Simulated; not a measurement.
CoAl16O24 at 2 levels of theory: results, times and hardware

The system is a supercell of composition CoAl16O24 with a charge of +1 per cell. A run at the PBE0 level (41 atoms, 1×1×1 shifted k mesh) took 43 s, on 8 threads of an Intel Xeon Platinum 8488C (Sapphire Rapids), building on an earlier run. Every run below took under a minute.

Cell: 41 atoms, edges of 5.181, 10.361 and 10.361 Å, angles of 55.3°, 8.54 Å³ per atom. Single points with forces, run with an electronic-structure code. Settings: plane waves to 420 eV with PAW (an earlier set); a 1×1×1 shifted k mesh; no spin polarisation. Each run used 8 threads of an Intel Xeon Platinum 8488C (Sapphire Rapids).

Method  Gap (eV)  Largest force (eV/Å)  Wall time  Notes
PBE     none      7.086                 4.9 s
PBE0    4.56      7.155                 43 s       started from an earlier run

No ratio is drawn from the two times, since the runs differ in settings. PBE0 gives a gap of 4.56 eV where PBE gives none. The forces show that the atoms are well away from equilibrium.

The PBE0 run was launched with:
    dft run input.yaml --threads 8 --pin off --max-ram 19783MiB --backend cpu --events-out ev --progress --plain --runs-dir out

Each time is the wall time of a single run on a host shared with other jobs, which makes it rough. The times of the program are those of a development build of December 2026. Gaps lie between the cell's highest filled and lowest empty level on the k mesh. The 1×1×1 mesh is coarse, and a denser one would cost more. The results hold for the settings shown, and need not be converged.
